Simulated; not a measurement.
What HF and r²SCAN cost for C2H2FS

C2H2FS (SMILES F[C]1CS1) has 6 atoms, and is taken here as neutral and with spin multiplicity 2. A run at the r²SCAN-D4/def2-SVP level (70 basis functions) finished in 6.9 s, on 1 thread of an AMD EPYC (Zen 3). Every run below took under ten seconds.

Neighbour distances: C–S 1.73 to 1.84 Å, C–F 1.34 Å, C–C 1.46 Å, C–H 1.08 to 1.09 Å. Single points, run with an electronic-structure code. Settings: unrestricted. Hardware for each run: 1 thread of an AMD EPYC (Zen 3).

Method     Basis                    Energy (hartree)  Wall time  Notes
r²SCAN-D4  def2-SVP (70 functions)  −574.97615        6.9 s      no search from other starts
HF         STO-3G (26 functions)    −567.09288        1.1 s

No ratio is drawn from the two times, since the runs differ in settings.

The r²SCAN-D4/def2-SVP run was launched with:
    dft run input.yaml --threads 1 --pin off --max-ram 2610MiB --events-out events.jsonl --progress --plain --runs-dir runs

Times are wall-clock times, each measured once on a host shared with other jobs, which makes it rough. The times of the program are those of a development build of December 2026. Unless noted, its times include a search for a lower state from other starts. The results hold for the settings shown, and need not be converged.
